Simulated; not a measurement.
# The cost of calculations on C2H6SSi

C2H6SSi (SMILES S[SiH]1CC1) has 10 atoms, and is taken here as neutral and with spin multiplicity 1. A run at the CCSD(T)/def2-TZVPP level (230 basis functions) needed 95 s, on 2 threads of an Intel Xeon at 2.6 GHz. Every run below took under five minutes.

Neighbour distances include: Si–S 2.12 Å, Si–C 1.84 Å, C–C 1.55 Å, S–H 1.34 Å. Single points, run with an electronic-structure code. Each one ran with 2 threads of an Intel Xeon at 2.6 GHz.

| Method | Basis | Energy (hartree) | Correlation energy (hartree) | HOMO–LUMO gap (eV) | Dipole (D) | Wall time | Notes |
| --- | --- | --- | --- | --- | --- | --- | --- |
| BLYP-D4 | def2-TZVPP (230 functions) | −767.51224 | – | 5.04 | – | 2.7 s |  |
| revPBE-D4 | def2-TZVPP (230 functions) | −767.41951 | – | 5.09 | – | 2.7 s |  |
| B97M-V | def2-TZVPP (230 functions) | −767.38138 | – | 5.52 | – | 10 s |  |
| r²SCAN-D4 | def2-TZVPP (230 functions) | −767.45087 | – | 5.55 | 1.01 | 6.0 s | also forces |
| HSE06-D4 | def2-TZVPP (230 functions) | −767.18053 | – | 6.30 | – | 5.5 s |  |
| PBE0-D4 | def2-TZVPP (230 functions) | −767.20004 | – | 7.07 | – | 4.0 s |  |
| r²SCANh-D4 | def2-TZVPP (230 functions) | −767.44476 | – | 6.28 | – | 7.0 s |  |
| B2PLYP | def2-TZVPP (230 functions) | −767.22361 | – | – | – | 8.0 s | 12 frozen orbitals |
| MP2 | def2-QZVPP (434 functions) | −766.44256 | −0.68798 | – | – | 32 s | 12 frozen orbitals |
| RPA@PBE | def2-TZVPP (230 functions) | −766.78647 | −1.10229 | – | – | 7.5 s | 12 frozen orbitals |
| CCSD(T) | def2-TZVPP (230 functions) | −766.45217 | −0.72146 | – | – | 95 s | 12 frozen orbitals |

With matching settings and hardware, B2PLYP/def2-TZVPP took about 3.0 times as long as BLYP-D4/def2-TZVPP, RPA@PBE/def2-TZVPP about 2.8 times and CCSD(T)/def2-TZVPP about 35 times. No ratio to BLYP-D4/def2-TZVPP is drawn for r²SCAN-D4/def2-TZVPP or MP2/def2-QZVPP, since the runs differ in settings.

The CCSD(T)/def2-TZVPP run was launched with `dft run in.yaml --threads 2 --pin off --events-out ev --progress --plain --max-ram 4352MiB`.

Times are wall-clock times, each measured once on a shared host, where other jobs can slow it. The times of the program are those of a development build of December 2026. Unless noted, its times include a search for a lower state from other starts. The results hold for the settings shown, and need not be converged.
